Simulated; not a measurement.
# GeP2H at 11 levels of theory: results, times and hardware

GeP2H has 4 atoms, and is taken here with a charge of +1 and with spin multiplicity 5, which need not be its ground state. A run at the CCSDT(Q)/cc-pVDZ level (68 basis functions) needed 2.5 min, on 1 thread of an Arm Neoverse V1. Every run below took under five minutes.

Neighbour distances: Ge–P 2.29 Å, P–P 2.05 Å, P–H 1.43 Å. Single points, run with an electronic-structure code. Settings: cc-pVDZ (68 functions); unrestricted. Each one ran with 1 thread of an Arm Neoverse V1.

| Method | Energy (hartree) | Correlation energy (hartree) | Wall time | Notes |
| --- | --- | --- | --- | --- |
| PBE | −2759.22506 | – | 18 s |  |
| r²SCAN | −2759.78575 | – | 46 s | also forces |
| HF | −2757.03559 | – | 14 s |  |
| B3LYP | −2759.92865 | – | 16 s |  |
| CAM-B3LYP | −2759.97110 | – | 17 s |  |
| r²SCAN0 | −2759.75863 | – | 41 s |  |
| B2PLYP | −2759.16778 | – | 17 s | 24 frozen orbitals |
| MP2 | −2757.25883 | −0.22324 | 3.7 s | 24 frozen orbitals; no search from other starts |
| RPA@PBE | −2757.44658 | −0.45518 | 31 s | 24 frozen orbitals |
| CCSD(T) | −2757.31920 | −0.28361 | 63 s | 24 frozen orbitals; also forces |
| CCSDT(Q) | −2757.32249 | −0.28690 | 2.5 min | 24 frozen orbitals |

No ratio to PBE is drawn for the higher levels, because of different settings or searches for a lower state. CCSDT(Q) lies 3.29 millihartree below CCSD(T).

The CCSDT(Q) run was launched with `dft run in.yaml --threads 1 --pin off --events-out ev --progress --plain --max-ram 2393MiB`.

Times are wall-clock times, each measured once on a shared host, where other jobs can slow it. The program was a development build of December 2026, and later builds may differ in speed. Unless noted, its times include a search for a lower state from other starts. Results belong to these settings; their convergence is not shown here.
